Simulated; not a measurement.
# How long does HSE06 take for ScZr31O63?

The system is a supercell of composition ScZr31O63 with a charge of +2 per cell. A run at the HSE06 level (95 atoms, 1×1×1 shifted k mesh) needed 69 s, on one NVIDIA GB200 GPU and 8 threads of an Arm Neoverse V2.

Cell: 95 atoms, edges of 10.256, 10.423 and 10.590 Å, angles of 90°, 99.6° and 90°, 11.75 Å³ per atom. Single point with forces, populations and analysis of states, run with an electronic-structure code. Settings: plane waves to 420 eV with PAW; a 1×1×1 shifted k mesh; spin-polarised; symmetry off. HSE06 took 69 s on one NVIDIA GB200 GPU and 8 threads of an Arm Neoverse V2. Result: gap 0.51 eV, largest force 0.274 eV/Å, net moment 1.00 μB.

At one k point in this cell, the results of HSE06 may be off.

Starting cell: 95 atoms, edges of 10.256, 10.423 and 10.590 Å, angles of 90°, 99.6° and 90°, 11.75 Å³ per atom. Its atoms' positions may differ from those above. Relaxation of the atoms, computed with an electronic-structure code. Further output: populations. Settings: plane waves to 420 eV with PAW; a 1×1×1 shifted k mesh; spin-polarised; symmetry off. PBEsol took 10 s on one NVIDIA GB200 GPU and 8 threads of an Arm Neoverse V2. Result: gap 0.08 eV, net moment 0.97 μB.

The HSE06 run was launched with `dft run in.yaml --threads 8 --pin off --max-ram 118750MiB --runs-dir r --events-out ev --progress --plain --backend cuda --devices 0, --max-vram 170GiB`.

Times are wall-clock times, each measured once on a shared host, where other jobs can slow it. Other jobs may have used the GPU too. The times of the program are those of a development build of December 2026. With spin, its times can include a search for a lower state. Gaps lie between the cell's highest filled and lowest empty level on the k mesh. The results hold for the settings shown, and need not be converged.
